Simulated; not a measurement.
# Timings for C2H2S2: PBE, CCSD(T) and more

C2H2S2 has 6 atoms, and is taken here with a charge of +1 and with spin multiplicity 2. A run at the CCSD(T)/def2-TZVPP level (174 basis functions) finished in 2.1 min, on 2 threads of an Arm Neoverse V2. Every run below took under five minutes.

Neighbour distances: C–S 1.59 to 1.83 Å, C–C 1.46 Å, C–H 1.09 Å. Single points, run with an electronic-structure code. Settings: unrestricted. Hardware for each run: 2 threads of an Arm Neoverse V2.

| Method | Basis | Energy (hartree) | Correlation energy (hartree) | Wall time | Notes |
| --- | --- | --- | --- | --- | --- |
| PBE-D4 | def2-TZVPP (174 functions) | −873.06082 | – | 4.8 s |  |
| r²SCAN-D4 | def2-TZVPP (174 functions) | −873.39081 | – | 11 s |  |
| B3LYP-D4 | def2-TZVPP (174 functions) | −873.52576 | – | 7.0 s |  |
| PBE0-D4 | def2-TZVPP (174 functions) | −873.11889 | – | 6.5 s |  |
| ωB97M-V | def2-TZVPP (174 functions) | −873.40750 | – | 22 s |  |
| B2PLYP | def2-TZVPP (174 functions) | −873.16293 | – | 8.0 s | 12 frozen orbitals |
| MP2 | def2-QZVPP (314 functions) | −872.35941 | −0.66415 | 82 s | 12 frozen orbitals |
| CCSD(T) | def2-TZVPP (174 functions) | −872.36358 | −0.69372 | 2.1 min | 12 frozen orbitals |

No ratio to PBE-D4/def2-TZVPP is drawn for the higher levels, because of different settings or searches for a lower state.

The CCSD(T)/def2-TZVPP run was launched with `dft run in.yaml --threads 2 --pin off --events-out ev --progress --plain --max-ram 4352MiB`.

Each time is the wall time of a single run on a shared host, where other jobs can slow it. The program was a development build of December 2026, and later builds may differ in speed. Unless noted, its times include a search for a lower state from other starts. The results hold for the settings shown, and need not be converged.
